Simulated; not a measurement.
How long does B3LYP take for C3H9AsS3?

C3H9AsS3 has 16 atoms, and is taken here with a charge of +1 and with spin multiplicity 2. A run at the B3LYP-D4/def2-TZVP level (306 basis functions) took 29 s, on 4 threads of an Arm Neoverse V1, building on an earlier run. Every run below took under a minute.

Neighbour distances: As–S 2.27 Å, C–S 1.83 Å, C–H 1.11 Å. Single points, run with an electronic-structure code. Settings: def2-TZVP (306 functions); unrestricted; no search from other starts. Hardware for each run: 4 threads of an Arm Neoverse V1.

Method    Energy (hartree)  Wall time  Notes
PBE-D4    −3549.05214       10 s       started from an earlier run
B3LYP-D4  −3550.15983       29 s       started from an earlier run
PBE0-D4   −3549.21221       34 s

No ratio to PBE-D4 is drawn for B3LYP-D4 or PBE0-D4, because of different settings or a start from an earlier run.

The B3LYP-D4 run was launched with:
    dft run in.yaml --threads 4 --pin off --events-out ev --progress --plain --max-ram 8704MiB

Each time is the wall time of a single run on a host shared with other jobs, which makes it rough. The program was a development build of December 2026, and later builds may differ in speed. Results belong to these settings; their convergence is not shown here.
